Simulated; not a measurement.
# How long does r²SCAN take for BeAlB?

The system is a crystal of composition BeAlB. A relaxation of cell and atoms at the r²SCAN level (3 atoms, 16×16×16 k mesh) finished in 8.4 s, on 1 thread of an AMD EPYC 9R45 (Zen 5).

Starting cell: 3 atoms, space group F-43m, edges of 3.498 Å, angles of 60°, 10.09 Å³ per atom. Relaxations of cell and atoms, computed with an electronic-structure code. Settings: a 16×16×16 k mesh; no spin polarisation.

| Method | Basis | Relaxed volume (Å³/atom) | Gap (eV) | Wall time | Hardware |
| --- | --- | --- | --- | --- | --- |
| PBE | PAW, 420 eV | 10.18 | none | 10 s | 1 thread, Intel Xeon 6975P-C (Granite Rapids) |
| r²SCAN | PAW, 500 eV | 10.10 | none | 8.4 s | 1 thread, AMD EPYC 9R45 (Zen 5) |

No ratio is drawn from the two times, since the runs differ in hardware and settings.

The r²SCAN run was launched with `dft run input.yaml --threads 1 --pin off --max-ram 2560MiB --backend cpu --events-out ev --progress --plain --runs-dir out`.

Times are wall-clock times, each measured once on a host shared with other jobs, which makes it rough. The program was a development build of December 2026, and later builds may differ in speed. Results belong to these settings; their convergence is not shown here.
